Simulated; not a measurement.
# CHBeFO: results and run times by method

CHBeFO (SMILES [CH][O][Be][F]) has 5 atoms, and is taken here as neutral and with spin multiplicity 3, which need not be its ground state. A run at the r²SCAN-D4/def2-SVP level (56 basis functions) finished in 1.9 s, on 1 thread of an Arm Neoverse V2. Every run below took under ten seconds.

Neighbour distances: C–O 1.28 Å, Be–F 1.39 Å, Be–O 1.39 Å, C–H 1.07 Å. Single points, run with an electronic-structure code. Settings: unrestricted. Each one ran with 1 thread of an Arm Neoverse V2.

| Method | Basis | Energy (hartree) | Wall time | Notes |
| --- | --- | --- | --- | --- |
| r²SCAN-D4 | def2-SVP (56 functions) | −228.22122 | 1.9 s | no search from other starts |
| HF | STO-3G (21 functions) | −224.32898 | 0.14 s |  |

No cost ratio is given, since the runs differ in settings.

The r²SCAN-D4/def2-SVP run was launched with `dft run input.yaml --threads 1 --pin off --max-ram 2610MiB --events-out events.jsonl --progress --plain --runs-dir runs`.

Each time is the wall time of a single run on a host shared with other jobs, which makes it rough. The program was a development build of December 2026, and later builds may differ in speed. Unless noted, its times include a search for a lower state from other starts. Results belong to these settings; their convergence is not shown here.
